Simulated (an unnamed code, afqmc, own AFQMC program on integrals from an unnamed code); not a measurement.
# Timings for CH2Ge: PBE, CCSDT(Q) and more

CH2Ge has 4 atoms, and is taken here as neutral and with spin multiplicity 5, which need not be its ground state. A run at the CCSDT(Q)/cc-pVTZ level (101 basis functions) needed 10 s in the unnamed code, on one NVIDIA H100 GPU and 2 threads of an AMD EPYC 7R13 (Zen 3).

Neighbour distances: Ge–C 1.96 Å, C–H 1.09 Å. Single points, run with the unnamed code.

| Method | Basis | Energy (hartree) | Correlation energy (hartree) | Wall time | Hardware | Notes |
| --- | --- | --- | --- | --- | --- | --- |
| PBE | cc-pVTZ (101 functions) | −2115.76571 | – | 1.5 s | 1 × NVIDIA H100 + 2 threads, AMD EPYC 7R13 (Zen 3) | unrestricted |
| r²SCAN | cc-pVTZ (101 functions) | −2116.11200 | – | 1.9 s | 1 × NVIDIA H100 + 2 threads, AMD EPYC 7R13 (Zen 3) | unrestricted |
| HF | cc-pVTZ (101 functions) | −2114.30069 | – | 1.2 s | 1 thread, AMD EPYC 7R13 (Zen 3) | unrestricted |
| B3LYP | cc-pVTZ (101 functions) | −2116.18343 | – | 1.9 s | 1 × NVIDIA H100 + 2 threads, AMD EPYC 7R13 (Zen 3) | unrestricted |
| PBE0 | cc-pVTZ (101 functions) | −2115.83064 | – | 1.6 s | 1 × NVIDIA H100 + 2 threads, AMD EPYC 7R13 (Zen 3) | unrestricted |
| ωB97M-V | cc-pVTZ (101 functions) | −2115.99750 | – | 2.8 s | 1 × NVIDIA H100 + 2 threads, AMD EPYC 7R13 (Zen 3) | unrestricted |
| B2PLYP | cc-pVTZ (101 functions) | −2115.68709 | – | 2.1 s | 1 × NVIDIA H100 + 2 threads, AMD EPYC 7R13 (Zen 3) | 15 frozen orbitals; unrestricted |
| RPA@PBE | cc-pVTZ (101 functions) | −2114.65067 | −0.38061 | 2.3 s | 1 × NVIDIA H100 + 2 threads, AMD EPYC 7R13 (Zen 3) | 15 frozen orbitals; unrestricted |
| CCSD(T) | cc-pVTZ (101 functions) | −2114.52464 | −0.22392 | 2.5 s | 1 × NVIDIA H100 + 2 threads, AMD EPYC 7R13 (Zen 3) | 15 frozen orbitals; unrestricted |
| CCSD(T) | def2-QZVPP (206 functions) | −2114.54091 | −0.23471 | 3.4 s | 1 × NVIDIA H100 + 1 thread, AMD EPYC 7R13 (Zen 3) | 15 frozen orbitals; unrestricted |
| CCSDT(Q) | cc-pVTZ (101 functions) | −2114.52595 | −0.22523 | 10 s | 1 × NVIDIA H100 + 2 threads, AMD EPYC 7R13 (Zen 3) | 15 frozen orbitals; unrestricted |
| CCSDTQ | cc-pVDZ (51 functions) | −2114.40270 | −0.19255 | 48 s | 1 × NVIDIA H100 + 2 threads, AMD EPYC 7R13 (Zen 3) | 15 frozen orbitals; restricted open-shell |

No ratio to PBE/cc-pVTZ is drawn for the higher levels, because of different hardware or settings or searches for a lower state. CCSDT(Q)/cc-pVTZ lies 1.31 millihartree below CCSD(T)/cc-pVTZ. A busy host probably lengthened the run of CCSDTQ/cc-pVDZ.

The geometry is the same as above. Single points, run with afqmc (an in-house AFQMC program). Settings: cc-pVDZ (51 functions); unrestricted; 10 correlated electrons; integrals made beforehand.

| Method | Energy (hartree) | Hardware | Notes |
| --- | --- | --- | --- |
| AFQMC/HF | −2114.40487 | 1 thread, Arm Neoverse V2 | phaseless, with the HF trial state; statistical error 1.68 millihartree |
| AFQMC/HF | −2114.40533 | 1 × NVIDIA H100 + 2 threads, AMD EPYC 7R13 (Zen 3) | phaseless, with the HF trial state; statistical error 0.91 millihartree |

The CCSDT(Q)/cc-pVTZ run was launched with `dft run in.yaml --threads 2 --pin off --events-out ev --progress --plain --max-ram 16896MiB --backend cuda --devices 0, --max-vram 18GiB`.

Each time is the wall time of a single run on a shared host, where other jobs can slow it. Other jobs may have used the GPU too. The unnamed code was a development build of December 2026, and later builds may differ in speed. Unless noted, its times include a search for a lower state from other starts. Results belong to these settings; their convergence is not shown here.
